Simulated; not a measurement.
Timings for C2H9FSi3: r²SCAN, CCSD(T) and more

C2H9FSi3 (SMILES C=C[SiH]([SiH3])[SiH2]F) has 15 atoms, and is taken here as neutral and with spin multiplicity 1. A run at the CCSD(T)/def2-SVP level (141 basis functions) took 50 s, on 2 threads of an Intel Xeon at 2.5 GHz (Skylake/Cascade Lake).

Neighbour distances include: Si–Si 2.36 Å, Si–F 1.65 Å, Si–C 1.88 Å, C–C 1.35 Å. Single points, computed with an electronic-structure code. Each one ran with 2 threads of an Intel Xeon at 2.5 GHz (Skylake/Cascade Lake).

Method   Basis                       Energy (hartree)  Correlation energy (hartree)  Wall time  Notes
MP2      def2-TZVPP (345 functions)  −1048.29792       −0.94584                      38 s       18 frozen orbitals
CCSD(T)  def2-SVP (141 functions)    −1047.67935       −0.85350                      50 s       18 frozen orbitals

No ratio is drawn from the two times, since the runs differ in settings.

Another geometry was used too. Neighbour distances include: Si–Si 2.32 to 2.33 Å, Si–F 1.62 Å, Si–C 1.89 Å, C–C 1.32 Å. Single point, run with an electronic-structure code. Settings: def2-SVP (141 functions); no search from other starts. r²SCAN-D4 took 9.1 s on 2 threads of an Intel Xeon at 2.5 GHz (Skylake/Cascade Lake). Result: energy −1049.37890 hartree, HOMO–LUMO gap 5.32 eV.

The CCSD(T)/def2-SVP run was launched with:
    dft run input.yaml --threads 2 --pin off --max-ram 5220MiB --events-out events.jsonl --progress --plain --runs-dir runs

Each time is the wall time of a single run on a shared host, where other jobs can slow it. The times of the program are those of a development build of December 2026. Unless noted, its times include a search for a lower state from other starts. Results belong to these settings; their convergence is not shown here.
